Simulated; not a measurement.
# Timings for C4H6FN: r²SCAN, CCSD(T) and more

C4H6FN (SMILES CC=C(F)C=N) has 12 atoms, and is taken here as neutral and with spin multiplicity 1. A run at the CCSD(T)/def2-SVP level (114 basis functions) took 11 s, on 2 threads of an Intel Xeon Platinum 8375C (Ice Lake). Every run below took under a minute.

Neighbour distances include: C–F 1.35 Å, C–N 1.28 Å, C–C 1.35 to 1.49 Å, N–H 1.03 Å. Single points, run with an electronic-structure code. Hardware for each run: 2 threads of an Intel Xeon Platinum 8375C (Ice Lake).

| Method | Basis | Energy (hartree) | Correlation energy (hartree) | Wall time | Notes |
| --- | --- | --- | --- | --- | --- |
| MP2 | def2-TZVPP (270 functions) | −310.03210 | −1.09904 | 6.3 s | 6 frozen orbitals |
| CCSD(T) | def2-SVP (114 functions) | −309.53219 | −0.96141 | 11 s | 6 frozen orbitals |

No ratio is drawn from the two times, since the runs differ in settings.

Another geometry was used too. Neighbour distances include: C–F 1.36 Å, C–N 1.26 Å, C–C 1.33 to 1.48 Å, N–H 1.02 Å. Single point, computed with an electronic-structure code. Settings: def2-SVP (114 functions); no search from other starts. r²SCAN-D4 took 1.4 s on 2 threads of an Intel Xeon Platinum 8375C (Ice Lake). Result: energy −310.18543 hartree.

The CCSD(T)/def2-SVP run was launched with `dft run input.yaml --threads 2 --pin off --max-ram 4350MiB --events-out events.jsonl --progress --plain --runs-dir runs`.

Each time is the wall time of a single run on a host shared with other jobs, which makes it rough. The program was a development build of December 2026, and later builds may differ in speed. Unless noted, its times include a search for a lower state from other starts. The results hold for the settings shown, and need not be converged.
